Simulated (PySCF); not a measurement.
# What CAM-B3LYP and PBE0 cost for C2H12GeSSi2

C2H12GeSSi2 (SMILES C[SiH](S)[SiH](C)[GeH3]) has 18 atoms, and is taken here as neutral and with spin multiplicity 1. A run at the PBE0/def2-SVP level (174 basis functions) needed 7.1 s in PySCF, on 1 thread of an AMD EPYC 9B45 (Zen 5). Every run below took under ten seconds.

Neighbour distances include: Ge–Si 2.35 Å, Si–S 2.17 Å, Si–Si 2.33 Å, Si–C 1.90 Å. Single point, run with PySCF 2.14.0 (with in-house routines). Settings: def2-SVP (174 functions); density fitting; continuum solvent, cyclohexane. PBE0 took 7.1 s on 1 thread of an AMD EPYC 9B45 (Zen 5). Result: energy −3136.28610 hartree, HOMO–LUMO gap 6.71 eV, dipole 3.06 D.

Another geometry was used too. Neighbour distances include: Ge–Si 2.38 Å, Si–S 2.10 Å, Si–Si 2.37 Å, Si–C 1.91 to 1.92 Å. Single point, run with PySCF 2.14.0 (with in-house routines). Settings: def2-SVP (174 functions); density fitting; continuum solvent, tetrahydrofuran. CAM-B3LYP took 8.7 s on 1 thread of an AMD EPYC 9B45 (Zen 5). Result: energy −3137.10170 hartree, HOMO–LUMO gap 9.34 eV, dipole 2.69 D.

Each time is the wall time of a single run on a shared host, where other jobs can slow it. Results belong to these settings; their convergence is not shown here.
